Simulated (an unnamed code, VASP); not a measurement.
# Cu3As: results and run times by method

The system is a crystal of composition Cu3As. A run at the PBE0 level (8 atoms, 3×3×2 k mesh) finished in 15 min in VASP, with 4 MPI ranks on an Intel Xeon Platinum 8375C (Ice Lake).

Starting cell: 8 atoms, space group P-3m1, edges of 4.141, 4.141 and 7.272 Å, angles of 90°, 90° and 120°, 13.50 Å³ per atom. Relaxation of cell and atoms, run with the unnamed code. Further output: fields on a grid. Settings: plane waves to 420 eV with PAW; a 5×5×3 k mesh; no spin polarisation; PBE. Result: relaxed volume 14.95 Å³/atom, no gap.

Another cell: 8 atoms, space group P-3m1, edges of 4.193, 4.193 and 7.364 Å, angles of 90°, 90° and 120°, 14.02 Å³ per atom. Single point with forces and stress, run with VASP 6.6.1. Settings: plane waves to 520 eV with PAW (As, Cu); a 3×3×2 k mesh; no spin polarisation. PBE0 took 15 min with 4 MPI ranks on an Intel Xeon Platinum 8375C (Ice Lake). Result: no gap, pressure 2.2 GPa, largest force 2.732 eV/Å.

The forces show that the atoms are well away from equilibrium. The time of PBE0 includes a first step with PBE, which took 13 s.

Each step of the PBE0 run was launched with `mpirun -np 4 vasp_std > vasp.out`.

Times are wall-clock times, each measured once on a host shared with other jobs, which makes it rough. The unnamed code was a development build of December 2026. The 3×3×2 mesh is coarse, and a denser one would cost more. The results hold for the settings shown, and need not be converged.
